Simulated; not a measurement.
# What PBE and CCSD(T) cost for CH5BClN

CH5BClN (SMILES CB(N)Cl) has 9 atoms, and is taken here as neutral and with spin multiplicity 1. A run at the CCSD(T)/def2-QZVPP level (391 basis functions) needed 16 s, on one NVIDIA H100 GPU and 2 threads of an AMD EPYC 7R13 (Zen 3).

Neighbour distances include: B–Cl 1.79 Å, B–N 1.39 Å, B–C 1.56 Å, N–H 1.01 Å. Single points, run with an electronic-structure code.

| Method | Basis | Energy (hartree) | Correlation energy (hartree) | HOMO–LUMO gap (eV) | Dipole (D) | Wall time | Hardware | Notes |
| --- | --- | --- | --- | --- | --- | --- | --- | --- |
| LDA | def2-TZVPP (205 functions) | −578.47639 | – | 6.45 | – | 1.1 s | 2 threads, AMD EPYC 7R13 (Zen 3) |  |
| revPBE-D4 | def2-TZVPP (205 functions) | −580.98121 | – | 6.57 | – | 1.6 s | 2 threads, AMD EPYC 7R13 (Zen 3) |  |
| B97M-V | def2-TZVPP (205 functions) | −580.97229 | – | 7.38 | – | 6.5 s | 2 threads, AMD EPYC 7R13 (Zen 3) |  |
| r²SCAN-D4 | def2-TZVPP (205 functions) | −580.98425 | – | 7.21 | 2.59 | 3.6 s | 2 threads, AMD EPYC 7R13 (Zen 3) | also forces |
| HSE06-D4 | def2-TZVPP (205 functions) | −580.77510 | – | 8.15 | – | 2.5 s | 2 threads, AMD EPYC 7R13 (Zen 3) |  |
| PBE0-D4 | def2-TZVPP (205 functions) | −580.79052 | – | 8.94 | – | 2.4 s | 2 threads, AMD EPYC 7R13 (Zen 3) |  |
| r²SCAN0-D4 | def2-TZVPP (205 functions) | −580.97128 | – | 9.38 | – | 3.9 s | 2 threads, AMD EPYC 7R13 (Zen 3) |  |
| B2PLYP | def2-TZVPP (205 functions) | −580.84842 | – | – | – | 3.9 s | 2 threads, AMD EPYC 7R13 (Zen 3) | 8 frozen orbitals |
| RPA@PBE | def2-TZVPP (205 functions) | −580.66980 | −1.12546 | – | – | 3.6 s | 2 threads, AMD EPYC 7R13 (Zen 3) | 8 frozen orbitals |
| CCSD(T) | def2-TZVPP (205 functions) | −580.33372 | −0.75060 | – | – | 10 s | 1 × NVIDIA H100 + 2 threads, AMD EPYC 7R13 (Zen 3) | 8 frozen orbitals |
| CCSD(T) | def2-QZVPP (391 functions) | −580.40143 | −0.79989 | – | – | 16 s | 1 × NVIDIA H100 + 2 threads, AMD EPYC 7R13 (Zen 3) | 8 frozen orbitals |

On like hardware and at like settings, PBE0-D4/def2-TZVPP took about 2.1 times as long as LDA/def2-TZVPP, B2PLYP/def2-TZVPP about 3.4 times and RPA@PBE/def2-TZVPP about 3.1 times. No ratio to LDA/def2-TZVPP is drawn for r²SCAN-D4/def2-TZVPP, CCSD(T)/def2-TZVPP or CCSD(T)/def2-QZVPP, since the runs differ in hardware or settings.

Neighbour distances at the start include: B–Cl 1.86 Å, B–N 1.55 Å, B–C 1.60 Å, N–H 1.06 Å. Geometry optimisations, run with an electronic-structure code.

| Method | Basis | Energy (hartree) | Dipole (D) | Wall time | Hardware |
| --- | --- | --- | --- | --- | --- |
| PBE-D4 | 6-31G (50 functions) | −580.60908 | 3.39 | 36 s | 1 thread, Arm Neoverse V1 |
| r²SCAN | 6-31G* (74 functions) | −580.89236 | 2.96 | 54 s | 1 thread, Arm Neoverse V2 |
| PBE0 | def2-SVP (85 functions) | −580.49334 | 2.66 | 15 s | 2 threads, Intel Xeon 6975P-C (Granite Rapids) |

No ratio to PBE-D4/6-31G is drawn for r²SCAN/6-31G* or PBE0/def2-SVP, since the runs differ in hardware and settings.

Another geometry was used too. Neighbour distances include: B–N 1.29 Å, B–C 1.52 Å, Cl–H 1.58 Å, N–H 1.00 to 1.27 Å. The geometry comes from a search for a transition state. Single points, run with an electronic-structure code. Hardware for each run: 4 threads of an Arm Neoverse V1.

| Method | Basis | Energy (hartree) | Correlation energy (hartree) | Wall time | Notes |
| --- | --- | --- | --- | --- | --- |
| PBE-D4 | def2-TZVPP (205 functions) | −580.64234 | – | 1.3 s |  |
| MP2 | def2-QZVPP (391 functions) | −580.23233 | −0.74210 | 12 s | 8 frozen orbitals |

No cost ratio is given, since the runs differ in settings.

The CCSD(T)/def2-QZVPP run was launched with `dft run in.yaml --threads 2 --pin off --events-out ev --progress --plain --max-ram 32768MiB --backend cuda --devices 0, --max-vram 18GiB`.

Times are wall-clock times, each measured once on a shared host, where other jobs can slow it. Other jobs may have used the GPU too. The program was a development build of December 2026, and later builds may differ in speed. Unless noted, its times include a search for a lower state from other starts. Results belong to these settings; their convergence is not shown here.
